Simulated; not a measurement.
# CaLu2Pd3C3 at 2 levels of theory: results, times and hardware

The system is a crystal of composition CaLu2Pd3C3. A run at the r²SCAN level (9 atoms, 6×6×8 k mesh) needed 3.1 min, on 1 thread of an Intel Xeon at 2.5 GHz (Skylake/Cascade Lake). Every run below took under five minutes.

Cell: 9 atoms, space group P-62m, edges of 7.388, 7.388 and 3.910 Å, angles of 90°, 90° and 120°, 20.53 Å³ per atom. Single points with forces and stress, computed with an electronic-structure code. Settings: a 6×6×8 k mesh; no spin polarisation. Each one ran with 1 thread of an Intel Xeon at 2.5 GHz (Skylake/Cascade Lake).

| Method | Basis | Gap (eV) | Pressure (GPa) | Largest force (eV/Å) | Wall time | Notes |
| --- | --- | --- | --- | --- | --- | --- |
| PBE | PAW, 420 eV | none | 0.0 | 0.004 | 4.4 min | also DOS, populations and fields on a grid |
| r²SCAN | PAW, 500 eV | none | −1.7 | 0.039 | 3.1 min |  |

No ratio is drawn from the two times, since the runs differ in settings.

The r²SCAN run was launched with `dft run input.yaml --threads 1 --pin off --max-ram 2560MiB --backend cpu --events-out ev --progress --plain --runs-dir out`.

Times are wall-clock times, each measured once on a shared host, where other jobs can slow it. The program was a development build of December 2026, and later builds may differ in speed. Results belong to these settings; their convergence is not shown here.
